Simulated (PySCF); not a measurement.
# How long does MP2 take for CH7InO?

CH7InO (SMILES C[OH+][InH3-]) has 10 atoms, and is taken here as neutral and with spin multiplicity 1. A run at the MP2/def2-SVP level (89 basis functions) finished in 12 s in PySCF, on 1 thread of an Arm Neoverse V2. Every run below took under five minutes.

Neighbour distances include: In–O 2.40 Å, C–O 1.43 Å, In–H 1.73 to 1.74 Å, O–H 0.96 Å. Single points with forces, run with PySCF 2.14.0. Settings: core potential. Each one ran with 1 thread of an Arm Neoverse V2.

| Method | Basis | Energy (hartree) | Correlation energy (hartree) | HOMO–LUMO gap (eV) | Dipole (D) | Wall time | Notes |
| --- | --- | --- | --- | --- | --- | --- | --- |
| BP86 | def2-SVP (89 functions) | −307.65093 | – | 5.12 | 3.99 | 35 s |  |
| HF | def2-SVP (89 functions) | −305.88103 | – | 12.55 | 4.07 | 6.3 s |  |
| B3LYP | def2-TZVP (154 functions) | −307.75934 | – | 6.35 | 3.83 | 89 s |  |
| PBE0 | def2-SVP (89 functions) | −307.39906 | – | 7.00 | 3.96 | 31 s |  |
| MP2 | def2-SVP (89 functions) | −306.32678 | −0.44575 | – | – | 12 s | 6 frozen orbitals |

With matching settings and hardware, MP2/def2-SVP took about 0.38 times as long as PBE0/def2-SVP. A ratio under one can come from fewer iterations or a quieter host.

The MP2/def2-SVP run was launched with `OMP_NUM_THREADS=1 python input.py`.

Times are wall-clock times, each measured once on a shared host, where other jobs can slow it. The results hold for the settings shown, and need not be converged.
